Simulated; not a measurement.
What LDA and CCSD(T) cost for C3H9ClSi

C3H9ClSi (SMILES CC(C)([SiH3])Cl) has 14 atoms, and is taken here as neutral and with spin multiplicity 1. A run at the CCSD(T)/def2-TZVPP level (303 basis functions) took 15 min, on 4 threads of an Arm Neoverse V1.

Neighbour distances include: C–Cl 1.82 Å, Si–C 1.90 Å, C–C 1.52 Å, Si–H 1.48 to 1.49 Å. Single points, run with an electronic-structure code. Each run used 4 threads of an Arm Neoverse V1.

Method        Basis                       Energy (hartree)  Correlation energy (hartree)  HOMO–LUMO gap (eV)  Dipole (D)  Wall time  Notes
LDA           def2-TZVPP (303 functions)  −865.69654        –                             5.73                –           2.9 s
BLYP-D4       def2-TZVPP (303 functions)  −869.43441        –                             5.87                –           3.4 s
B97M-V        def2-TZVPP (303 functions)  −869.30700        –                             6.47                –           14 s
r²SCAN-D4     def2-TZVPP (303 functions)  −869.36524        –                             6.41                1.92        7.5 s      also forces
CAM-B3LYP-D4  def2-TZVPP (303 functions)  −869.45340        –                             10.52               –           6.5 s
HSE06-D4      def2-TZVPP (303 functions)  −869.05930        –                             7.34                –           6.5 s
PBE0-D4       def2-TZVPP (303 functions)  −869.08236        –                             8.12                –           6.0 s
PBE-QIDH      def2-TZVPP (303 functions)  −868.89140        –                             –                   –           8.5 s      13 frozen orbitals
MP2           def2-QZVPP (581 functions)  −868.28334        −0.91375                      –                   –           52 s       13 frozen orbitals
RPA@PBE       def2-TZVPP (303 functions)  −868.75316        −1.47002                      –                   –           8.0 s      13 frozen orbitals
CCSD(T)       def2-TZVPP (303 functions)  −868.29759        −0.95537                      –                   –           15 min     13 frozen orbitals

On like hardware and at like settings, PBE-QIDH/def2-TZVPP took about 2.9 times as long as LDA/def2-TZVPP, RPA@PBE/def2-TZVPP about 2.8 times and CCSD(T)/def2-TZVPP about 310 times. No ratio to LDA/def2-TZVPP is drawn for r²SCAN-D4/def2-TZVPP or MP2/def2-QZVPP, since the runs differ in settings.

The CCSD(T)/def2-TZVPP run was launched with:
    dft run in.yaml --threads 4 --pin off --events-out ev --progress --plain --max-ram 10444MiB

Each time is the wall time of a single run on a shared host, where other jobs can slow it. The times of the program are those of a development build of December 2026. Unless noted, its times include a search for a lower state from other starts. Results belong to these settings; their convergence is not shown here.
